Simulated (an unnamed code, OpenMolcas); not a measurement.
# SiI2 at 2 levels of theory: results, times and hardware

SiI2 has 3 atoms, and is taken here with a charge of −1 and with spin multiplicity 2. A run at the ωB97X-V/def2-TZVP level (137 basis functions) needed 6.0 s in the unnamed code, on 4 threads of an Arm Neoverse V2.

Neighbour distances: Si–I 2.48 Å. Single point, computed with the unnamed code. Settings: def2-TZVP (137 functions); restricted open-shell; core potential. ωB97X-V took 6.0 s on 4 threads of an Arm Neoverse V2. Result: energy −884.94591 hartree.

Another geometry was used too. Neighbour distances: Si–I 2.50 Å. Single point, run with OpenMolcas 26.06. Settings: def2-TZVPPD (166 functions); unrestricted; RICD fitting; core potential. HF result: energy −882.36419 hartree.

The ωB97X-V/def2-TZVP run was launched with `dft run in.yaml --threads 4 --pin off --events-out ev --progress --plain --max-ram 3916MiB`.

Times are wall-clock times, each measured once on a shared host, where other jobs can slow it. The times of the unnamed code are those of a development build of December 2026. Unless noted, its times include a search for a lower state from other starts. Results belong to these settings; their convergence is not shown here.
